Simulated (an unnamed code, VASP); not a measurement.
How long does G₀W₀+BSE@LDA take for AuCl?

The system is a crystal of composition AuCl. A run at the G₀W₀+BSE@LDA level (2 atoms, 4×4×3 k mesh) needed 5.6 min in VASP, with 1 MPI rank on an Intel Xeon 6975P-C (Granite Rapids).

Cell: 2 atoms, space group Cm, edges of 4.428, 4.428 and 5.358 Å, angles of 125.8°, 125.8° and 61°, 33.74 Å³ per atom. Single points, run with VASP 6.6.1. Settings: no spin polarisation.

Method        Basis                       k mesh  Gap (eV)  Lowest direct exciton (eV)  Pressure (GPa)  Largest force (eV/Å)  Correlation energy (eV/atom)  Wall time  Hardware                                               Notes
PBE           PAW (Au_GW, Cl_GW), 500 eV  5×5×4   1.28      –                           −0.4            0.022                 –                             51 s       1 MPI rank, Intel Xeon Platinum 8259CL (Cascade Lake)  also forces, stress and fields on a grid
RPA@PBE       PAW (Au_GW, Cl_GW), 350 eV  3×3×3   –         –                           –               –                     −12.561                       37 min     1 MPI rank, AMD EPYC 9R45 (Zen 5)                      response to 250 eV, extrapolated; PRECFOCK = Fast
G₀W₀@LDA      PAW (Au_GW, Cl_GW), 500 eV  5×5×4   2.86      –                           –               –                     –                             71 min     1 MPI rank, Intel Xeon Platinum 8259CL (Cascade Lake)  173 bands; screening to 150 eV; PRECFOCK = Fast
G₀W₀@PBE      PAW (Au_GW, Cl_GW), 450 eV  3×3×3   2.91      –                           –               –                     –                             20 min     1 MPI rank, Intel Xeon 6975P-C (Granite Rapids)        262 bands; screening to 200 eV; low-scaling algorithm; PRECFOCK = Fast
G₀W₀+BSE@LDA  PAW (Au_GW, Cl_GW), 500 eV  4×4×3   2.92      2.62                        –               –                     –                             5.6 min    1 MPI rank, Intel Xeon 6975P-C (Granite Rapids)        126 bands; screening to 120 eV; BSE over 3 filled and 4 empty bands; PRECFOCK = Fast in GW

No ratio to PBE is drawn for the higher levels, since the runs differ in hardware or settings. The 2.86 eV of G₀W₀@LDA is a quasiparticle gap; its starting point has 1.18 eV. The exciton of G₀W₀+BSE@LDA is to be compared with that run's direct quasiparticle gap of 3.25 eV. Of the 5.6 min for G₀W₀+BSE@LDA, the GW step itself took 3.8 min and the BSE step took 7.4 s.

The starting cell is the same as above. Relaxations of cell and atoms, run with the unnamed code. Settings: no spin polarisation.

Method  Basis              k mesh    Relaxed volume (Å³/atom)  Gap (eV)  Hardware
PBE     all-electron LAPW  8×8×7     35.31                     1.39      1 thread, Arm Neoverse V2
r²SCAN  PAW, 500 eV        12×12×10  24.66                     1.06      2 threads, AMD EPYC 9R45 (Zen 5)

Each step of the G₀W₀+BSE@LDA run was launched with:
    mpirun -np 1 vasp_std > vasp.out

Times are wall-clock times, each measured once on a shared host, where other jobs can slow it. Gaps are read on the k mesh, which can miss the band edges. Results belong to these settings; their convergence is not shown here.
